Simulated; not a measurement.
# The cost of calculations on GeSi

The system is a periodic cell of composition GeSi. A run at the r²SCAN level (64 atoms, 1×1×1 shifted k mesh) needed 11 s, on one NVIDIA H100 GPU and 4 threads of an AMD EPYC 7R13 (Zen 3). Every run below took under a minute.

Cell: 64 atoms, space group P1, edges of 11.087 Å, angles of 90°, 21.29 Å³ per atom. Single point with forces, populations and analysis of states, computed with an electronic-structure code. Settings: plane waves to 500 eV with PAW; a 1×1×1 shifted k mesh; no spin polarisation; symmetry off. r²SCAN took 11 s on one NVIDIA H100 GPU and 4 threads of an AMD EPYC 7R13 (Zen 3). Result: gap 1.32 eV, largest force 0.049 eV/Å.

Starting cell: 64 atoms, space group P1, edges of 11.108 Å, angles of 90°, 21.42 Å³ per atom. Relaxation of the atoms and part of the cell, run with an electronic-structure code. Further output: populations. Settings: plane waves to 420 eV with PAW; a 1×1×1 shifted k mesh; no spin polarisation; symmetry off. PBEsol took 17 s on one NVIDIA H100 GPU and 4 threads of an AMD EPYC 7R13 (Zen 3). Result: relaxed volume 21.29 Å³/atom, gap 0.99 eV.

The r²SCAN run was launched with `dft run in.yaml --threads 4 --pin off --max-ram 42750MiB --runs-dir r --events-out ev --progress --plain --backend cuda --devices 0, --max-vram 37GiB`.

Times are wall-clock times, each measured once on a shared host, where other jobs can slow it. Other jobs may have used the GPU too. The program was a development build of December 2026, and later builds may differ in speed. Gaps are read on the k mesh, which can miss the band edges. The results hold for the settings shown, and need not be converged.
